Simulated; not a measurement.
# GeSi2H2S at 3 levels of theory: results, times and hardware

GeSi2H2S has 6 atoms, and is taken here as neutral and with spin multiplicity 1. A run at the CCSD(T)/def2-SVP level (96 basis functions) needed 31 s, on 1 thread of an Intel Xeon at 2.5 GHz (Skylake/Cascade Lake).

Neighbour distances: Ge–S 2.75 Å, Ge–Si 2.44 to 2.47 Å, Si–S 2.22 to 2.29 Å, Si–H 1.50 Å. Single points, computed with an electronic-structure code. Hardware for each run: 1 thread of an Intel Xeon at 2.5 GHz (Skylake/Cascade Lake).
- MP2 (def2-TZVPP, 202 functions; 24 frozen orbitals): 36 s; energy −3052.57421 hartree, correlation energy −0.62940 hartree
- CCSD(T) (def2-SVP, 96 functions; 24 frozen orbitals): 31 s; energy −3051.91689 hartree, correlation energy −0.57825 hartree

No cost ratio is given, since the runs differ in settings.

Another geometry was used too. Neighbour distances: Ge–S 2.49 Å, Ge–Si 2.35 to 2.42 Å, Si–S 2.22 to 2.27 Å, Si–H 1.46 to 1.47 Å. Single point, run with an electronic-structure code. Settings: def2-SVP (96 functions); no search from other starts. r²SCAN-D4 took 7.5 s on 1 thread of an Intel Xeon at 2.5 GHz (Skylake/Cascade Lake). Result: energy −3054.73366 hartree.

The CCSD(T)/def2-SVP run was launched with `dft run input.yaml --threads 1 --pin off --max-ram 2610MiB --events-out events.jsonl --progress --plain --runs-dir runs`.

Times are wall-clock times, each measured once on a shared host, where other jobs can slow it. The times of the program are those of a development build of December 2026. Unless noted, its times include a search for a lower state from other starts. The results hold for the settings shown, and need not be converged.
